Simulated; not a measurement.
C4H7BN2S at 2 levels of theory: results, times and hardware

C4H7BN2S (SMILES CSCC#[N+][BH2-]C#N) has 15 atoms, and is taken here as neutral and with spin multiplicity 1. A run at the r²SCAN-D4/def2-SVP level (151 basis functions) needed 2.1 s, on 4 threads of an Arm Neoverse V2. Every run below took under ten seconds.

Neighbour distances include: C–S 1.81 to 1.85 Å, C–N 1.15 Å, C–C 1.42 Å, B–N 1.47 Å. Single points, computed with an electronic-structure code. Each one ran with 4 threads of an Arm Neoverse V2.

Method     Basis                     Energy (hartree)  Wall time  Notes
r²SCAN-D4  def2-SVP (151 functions)  −688.60858        2.1 s      no search from other starts
HF         STO-3G (51 functions)     −678.70066        0.20 s

No cost ratio is given, since the runs differ in settings.

The r²SCAN-D4/def2-SVP run was launched with:
    dft run input.yaml --threads 4 --pin off --max-ram 7830MiB --events-out events.jsonl --progress --plain --runs-dir runs

Times are wall-clock times, each measured once on a shared host, where other jobs can slow it. The times of the program are those of a development build of December 2026. Unless noted, its times include a search for a lower state from other starts. Results belong to these settings; their convergence is not shown here.
